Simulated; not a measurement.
# Timings for K3: PBE, CCSD(T) and more

K3 has 3 atoms, and is taken here with a charge of +1 and with spin multiplicity 1. A run at the CCSD(T)/def2-TZVPP level (99 basis functions) took 1.2 s, on 4 threads of an Intel Xeon 6975P-C (Granite Rapids), building on an earlier run.

Neighbour distances: K–K 4.40 Å. Single points, run with an electronic-structure code. Settings: no search from other starts. Each run used 4 threads of an Intel Xeon 6975P-C (Granite Rapids).

| Method | Basis | Energy (hartree) | Correlation energy (hartree) | HOMO–LUMO gap (eV) | Wall time | Notes |
| --- | --- | --- | --- | --- | --- | --- |
| BLYP | def2-TZVP (99 functions) | −1799.62443 | – | 1.23 | 0.65 s | started from an earlier run |
| PBE | def2-TZVP (99 functions) | −1798.97979 | – | 1.30 | 0.55 s | started from an earlier run |
| r²SCAN | def2-TZVP (99 functions) | −1799.51553 | – | 1.48 | 0.95 s | started from an earlier run |
| HF | 6-31G (81 functions) | −1797.24892 | – | 4.41 | 0.30 s |  |
| B3LYP | def2-TZVP (99 functions) | −1799.67514 | – | 1.93 | 0.75 s | started from an earlier run |
| CAM-B3LYP | def2-TZVP (99 functions) | −1799.69343 | – | 3.42 | 0.70 s | started from an earlier run |
| LC-ωPBE | def2-TZVP (99 functions) | −1799.19022 | – | 4.76 | 0.65 s | started from an earlier run |
| MP2 | def2-TZVP (99 functions) | −1797.83923 | −0.48967 | – | 0.35 s | 15 frozen orbitals; started from an earlier run |
| RPA@PBE | def2-TZVP (99 functions) | −1798.10350 | −0.76656 | – | 0.80 s | 15 frozen orbitals; started from an earlier run |
| CCSD(T) | def2-TZVPP (99 functions) | −1797.88557 | −0.53601 | – | 1.2 s | 15 frozen orbitals; started from an earlier run |

No ratio to PBE/def2-TZVP is drawn for the higher levels, because of different settings or a start from an earlier run.

The CCSD(T)/def2-TZVPP run was launched with `dft run in.yaml --threads 4 --pin off --events-out ev --progress --plain --max-ram 3916MiB`.

Times are wall-clock times, each measured once on a host shared with other jobs, which makes it rough. The times of the program are those of a development build of December 2026. The results hold for the settings shown, and need not be converged.
